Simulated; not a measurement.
C6H8O at 7 levels of theory: results, times and hardware

C6H8O has 15 atoms, and is taken here with a charge of +1 and with spin multiplicity 2. A run at the B2PLYP/def2-TZVPP level finished in 11 s, on 4 threads of an AMD EPYC 9R14 (Zen 4).

Neighbour distances: C–O 1.35 Å, C–C 1.37 to 1.46 Å, C–H 1.08 to 1.10 Å. Single points, computed with an electronic-structure code. Settings: def2-TZVPP; unrestricted. Each one ran with 4 threads of an AMD EPYC 9R14 (Zen 4).

Method     Energy (hartree)  Wall time  Notes
LDA        −305.79439        2.4 s
PBE-D4     −308.12394        4.4 s
r²SCAN-D4  −308.33199        7.7 s
B3LYP-D4   −308.52457        6.6 s
PBE0-D4    −308.14895        6.3 s
ωB97M-V    −308.37023        16 s
B2PLYP     −308.23514        11 s       7 frozen orbitals

No ratio to PBE-D4 is drawn for the higher levels, because of searches for a lower state.

The B2PLYP run was launched with:
    dft run input.yaml --threads 4 --pin off --max-ram 10240MiB --backend cpu --events-out ev --progress --plain --runs-dir out

Each time is the wall time of a single run on a shared host, where other jobs can slow it. The program was a development build of December 2026, and later builds may differ in speed. Unless noted, its times include a search for a lower state from other starts. Results belong to these settings; their convergence is not shown here.
